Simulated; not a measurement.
What HF and r²SCAN0 cost for KSiH4

KSiH4 has 6 atoms, and is taken here with a charge of +1 and with spin multiplicity 1. A run at the r²SCAN0-D4/def2-TZVPD level (115 basis functions) finished in 5.4 s, on 1 thread of an Arm Neoverse V2. Every run below took under ten seconds.

Neighbour distances: K–Si 3.73 Å, Si–H 1.47 to 1.49 Å. Single point with forces, computed with an electronic-structure code. Settings: def2-TZVPD (115 functions). r²SCAN0-D4 took 5.4 s on 1 thread of an Arm Neoverse V2. Result: energy −891.57483 hartree.

Another geometry was used too. Neighbour distances: K–Si 3.76 Å, Si–H 1.47 to 1.49 Å. Single point with forces, computed with an electronic-structure code. Settings: def2-TZVPD (115 functions). HF took 1.6 s on 1 thread of an Intel Xeon Platinum 8259CL (Cascade Lake). Result: energy −890.26914 hartree.

The r²SCAN0-D4 run was launched with:
    dft run input.yaml --threads 1 --pin off --max-ram 2560MiB --backend cpu --events-out ev --progress --plain --runs-dir out

Each time is the wall time of a single run on a host shared with other jobs, which makes it rough. The times of the program are those of a development build of December 2026. Unless noted, its times include a search for a lower state from other starts. Results belong to these settings; their convergence is not shown here.
